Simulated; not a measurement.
How long does RPA@PBE take for C7H7Cl3Ti?

C7H7Cl3Ti has 18 atoms, and is taken here as neutral and with spin multiplicity 1. A run at the RPA@PBE/def2-SVP level (218 basis functions) finished in 14 s, on 4 threads of an Arm Neoverse V1, building on an earlier run. Every run below took under a minute.

Neighbour distances: Ti–Cl 2.22 Å, Ti–C 2.36 to 2.37 Å, C–C 1.35 to 1.46 Å, C–H 1.10 Å. Single points, computed with an electronic-structure code. Settings: no search from other starts. Each one ran with 4 threads of an Arm Neoverse V1.

Method     Basis                      Energy (hartree)  Correlation energy (hartree)  HOMO–LUMO gap (eV)  Wall time  Notes
PBE-D4     def2-SVP (218 functions)   −2499.40613       –                             2.45                6.5 s      started from an earlier run
r²SCAN-D4  def2-TZVP (415 functions)  −2501.12671       –                             2.64                26 s       started from an earlier run
HF         6-31G (143 functions)      −2495.95664       –                             10.03               3.4 s
B3LYP-D4   6-31G (143 functions)      −2501.11558       –                             3.76                6.5 s
PBE0-D4    def2-SVP (218 functions)   −2499.54853       –                             4.25                9.5 s      started from an earlier run
MP2        def2-SVP (218 functions)   −2497.16315       −1.68191                      –                   9.5 s      27 frozen orbitals; started from an earlier run
RPA@PBE    def2-SVP (218 functions)   −2497.96221       −2.61065                      –                   14 s       27 frozen orbitals; started from an earlier run

At the same numerical settings on the same kind of machine, B3LYP-D4/6-31G took about 1.9 times as long as HF/6-31G. No ratio to HF/6-31G is drawn for PBE0-D4/def2-SVP, MP2/def2-SVP or RPA@PBE/def2-SVP, since the runs differ in settings.

The RPA@PBE/def2-SVP run was launched with:
    dft run in.yaml --threads 4 --pin off --events-out ev --progress --plain --max-ram 6963MiB

Each time is the wall time of a single run on a host shared with other jobs, which makes it rough. The times of the program are those of a development build of December 2026. Results belong to these settings; their convergence is not shown here.
